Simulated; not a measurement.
# CAgFO at 3 levels of theory: results, times and hardware

CAgFO has 4 atoms, and is taken here with a charge of −1 and with spin multiplicity 2. A run at the PBE0-D4/def2-TZVPD level (157 basis functions) finished in 47 s, on 4 threads of an Arm Neoverse V1, building on an earlier run.

Neighbour distances: Ag–F 1.94 Å, Ag–C 1.92 Å, C–O 1.14 Å. Single points, computed with an electronic-structure code. Settings: def2-TZVPD (157 functions); unrestricted; no search from other starts; core potential; started from an earlier run. Each run used 4 threads of an Arm Neoverse V1.

| Method | Energy (hartree) | Wall time |
| --- | --- | --- |
| PBE-D4 | −360.10122 | 24 s |
| r²SCAN-D4 | −360.25176 | 40 s |
| PBE0-D4 | −360.06450 | 47 s |

No ratio to PBE-D4 is drawn for r²SCAN-D4 or PBE0-D4, because of a start from an earlier run. The highest filled level lies above zero in at least one run, where the extra charge is then held only by the finite basis.

The PBE0-D4 run was launched with `dft run in.yaml --threads 4 --pin off --events-out ev --progress --plain --max-ram 3916MiB`.

Each time is the wall time of a single run on a shared host, where other jobs can slow it. The program was a development build of December 2026, and later builds may differ in speed. Results belong to these settings; their convergence is not shown here.
